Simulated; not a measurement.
# The cost of calculations on CH7GeNSi

CH7GeNSi has 11 atoms, and is taken here as neutral and with spin multiplicity 1. A run at the CCSD(T)/def2-TZVPP level (250 basis functions) took 2.9 min, on 4 threads of an Arm Neoverse V1.

Neighbour distances include: Ge–Si 2.67 Å, Ge–N 1.85 Å, Ge–C 1.97 Å, Si–N 1.72 Å. Single points, computed with an electronic-structure code. Each one ran with 4 threads of an Arm Neoverse V1.

| Method | Basis | Energy (hartree) | Correlation energy (hartree) | HOMO–LUMO gap (eV) | Dipole (D) | Wall time | Notes |
| --- | --- | --- | --- | --- | --- | --- | --- |
| PBE-D4 | def2-TZVPP (250 functions) | −2463.05029 | – | 4.72 | 0.69 | 3.8 s | also forces |
| r²SCAN-D4 | def2-TZVPP (250 functions) | −2463.55023 | – | 5.34 | 0.69 | 6.0 s | also forces |
| PBE0-D4 | def2-TZVPP (250 functions) | −2463.14834 | – | 6.85 | – | 5.0 s |  |
| ωB97M-V | def2-TZVPP (250 functions) | −2463.45167 | – | 10.75 | 0.74 | 15 s | also forces |
| ωB97X-V | def2-TZVPP (250 functions) | −2463.37809 | – | 11.17 | – | 10 s |  |
| B2PLYP | def2-TZVPP (250 functions) | −2463.06624 | – | – | – | 6.5 s | 16 frozen orbitals |
| MP2 | def2-QZVPP (483 functions) | −2461.88925 | −1.06245 | – | – | 34 s | 16 frozen orbitals |
| CCSD(T) | def2-TZVPP (250 functions) | −2461.60288 | −0.83189 | – | – | 2.9 min | 16 frozen orbitals |

With matching settings and hardware, r²SCAN-D4/def2-TZVPP took about 1.6 times as long as PBE-D4/def2-TZVPP, and ωB97M-V/def2-TZVPP about 3.8 times. No ratio to PBE-D4/def2-TZVPP is drawn for the other higher levels, since the runs differ in settings.

The CCSD(T)/def2-TZVPP run was launched with `dft run in.yaml --threads 4 --pin off --events-out ev --progress --plain --max-ram 10444MiB`.

Each time is the wall time of a single run on a host shared with other jobs, which makes it rough. The times of the program are those of a development build of December 2026. Unless noted, its times include a search for a lower state from other starts. The results hold for the settings shown, and need not be converged.
